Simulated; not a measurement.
# Timings for C6H8N2: r²SCAN, CCSD(T) and more

C6H8N2 (SMILES C=Cc1nccn1C) has 16 atoms, and is taken here as neutral and with spin multiplicity 1. A run at the CCSD(T)/def2-SVP level (152 basis functions) needed 45 s, on 4 threads of an Arm Neoverse V1.

Neighbour distances: C–N 1.33 to 1.45 Å, C–C 1.34 to 1.46 Å, C–H 1.09 to 1.10 Å. Single points, run with an electronic-structure code. Hardware for each run: 4 threads of an Arm Neoverse V1.
- MP2 (def2-TZVPP, 360 functions; 8 frozen orbitals): 12 s; energy −342.22908 hartree, correlation energy −1.37315 hartree
- CCSD(T) (def2-SVP, 152 functions; 8 frozen orbitals): 45 s; energy −341.70627 hartree, correlation energy −1.22599 hartree

No ratio is drawn from the two times, since the runs differ in settings.

Another geometry was used too. Neighbour distances: C–N 1.32 to 1.44 Å, C–C 1.33 to 1.44 Å, C–H 1.07 to 1.09 Å. Single point, run with an electronic-structure code. Settings: def2-SVP (152 functions); no search from other starts. r²SCAN-D4 took 2.1 s on 4 threads of an Arm Neoverse V1. Result: energy −342.48250 hartree.

The CCSD(T)/def2-SVP run was launched with `dft run input.yaml --threads 4 --pin off --max-ram 8700MiB --events-out events.jsonl --progress --plain --runs-dir runs`.

Each time is the wall time of a single run on a host shared with other jobs, which makes it rough. The times of the program are those of a development build of December 2026. Unless noted, its times include a search for a lower state from other starts. Results belong to these settings; their convergence is not shown here.
